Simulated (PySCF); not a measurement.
What OPBE and PBE0 cost for C5H9NO

C5H9NO (SMILES C=CCN(C)C=O) has 16 atoms, and is taken here as neutral and with spin multiplicity 1. An NMR calculation at the PBE0/pcSseg-1 level (164 basis functions) needed 27 s in PySCF, on 1 thread of an Intel Xeon Platinum 8375C (Ice Lake). Every run below took under a minute.

Neighbour distances: C–O 1.21 Å, C–N 1.34 to 1.45 Å, C–C 1.32 to 1.50 Å, C–H 1.08 to 1.11 Å. NMR calculations with field gradients, computed with PySCF 2.14.0 (with in-house routines). Settings: density fitting.

Method     Basis                     Mean C shielding (ppm)  Mean H shielding (ppm)  HOMO–LUMO gap (eV)  Wall time  Hardware                                             Notes
OPBE       cc-pVDZ (143 functions)   103.6                   27.11                   4.75                41 s       1 thread, Intel Xeon Platinum 8259CL (Cascade Lake)  also a triplet excitation
CAM-B3LYP  pcSseg-0 (81 functions)   85.5                    28.49                   9.91                21 s       1 thread, Intel Xeon Platinum 8259CL (Cascade Lake)  also fields on a grid
PBE0       pcSseg-1 (164 functions)  83.4                    27.03                   7.20                27 s       1 thread, Intel Xeon Platinum 8375C (Ice Lake)       also fields on a grid

No ratio to OPBE/cc-pVDZ is drawn for CAM-B3LYP/pcSseg-0 or PBE0/pcSseg-1, since the runs differ in hardware or settings.

Times are wall-clock times, each measured once on a shared host, where other jobs can slow it. Results belong to these settings; their convergence is not shown here.
